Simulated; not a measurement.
# How long does CCSD(T) take for C2H8S2Si?

C2H8S2Si (SMILES CC([SiH3])SS) has 13 atoms, and is taken here as neutral and with spin multiplicity 1. A run at the CCSD(T)/def2-TZVPP level (300 basis functions) took 4.8 min, on 4 threads of an Arm Neoverse V2. Every run below took under five minutes.

Neighbour distances include: S–S 2.04 Å, C–S 1.81 Å, Si–C 1.90 Å, C–C 1.52 Å. Single points, computed with an electronic-structure code. Each one ran with 4 threads of an Arm Neoverse V2.

| Method | Basis | Energy (hartree) | Correlation energy (hartree) | HOMO–LUMO gap (eV) | Dipole (D) | Wall time | Notes |
| --- | --- | --- | --- | --- | --- | --- | --- |
| LDA | def2-TZVPP (300 functions) | −1162.29115 | – | 3.93 | – | 1.8 s |  |
| revPBE-D4 | def2-TZVPP (300 functions) | −1166.77440 | – | 4.10 | – | 2.8 s |  |
| B97M-V | def2-TZVPP (300 functions) | −1166.69404 | – | 4.67 | – | 12 s |  |
| r²SCAN-D4 | def2-TZVPP (300 functions) | −1166.83958 | – | 4.51 | 1.80 | 7.0 s | also forces |
| HSE06-D4 | def2-TZVPP (300 functions) | −1166.45228 | – | 5.44 | – | 5.5 s |  |
| LC-ωPBE | def2-TZVPP (300 functions) | −1166.60062 | – | 11.22 | – | 3.7 s |  |
| PBE0-D4 | def2-TZVPP (300 functions) | −1166.47962 | – | 6.22 | – | 4.7 s |  |
| PBE-QIDH | def2-TZVPP (300 functions) | −1166.20225 | – | – | – | 8.0 s | 17 frozen orbitals |
| MP2 | def2-QZVPP (564 functions) | −1165.38534 | −0.90033 | – | – | 35 s | 17 frozen orbitals |
| RPA@PBE | def2-TZVPP (300 functions) | −1165.83995 | −1.45761 | – | – | 7.5 s | 17 frozen orbitals |
| CCSD(T) | def2-TZVPP (300 functions) | −1165.39704 | −0.94753 | – | – | 4.8 min | 17 frozen orbitals |

With matching settings and hardware, PBE-QIDH/def2-TZVPP took about 4.5 times as long as LDA/def2-TZVPP, RPA@PBE/def2-TZVPP about 4.2 times and CCSD(T)/def2-TZVPP about 160 times. No ratio to LDA/def2-TZVPP is drawn for r²SCAN-D4/def2-TZVPP or MP2/def2-QZVPP, since the runs differ in settings.

The CCSD(T)/def2-TZVPP run was launched with `dft run in.yaml --threads 4 --pin off --events-out ev --progress --plain --max-ram 10444MiB`.

Each time is the wall time of a single run on a shared host, where other jobs can slow it. The times of the program are those of a development build of December 2026. Unless noted, its times include a search for a lower state from other starts. The results hold for the settings shown, and need not be converged.
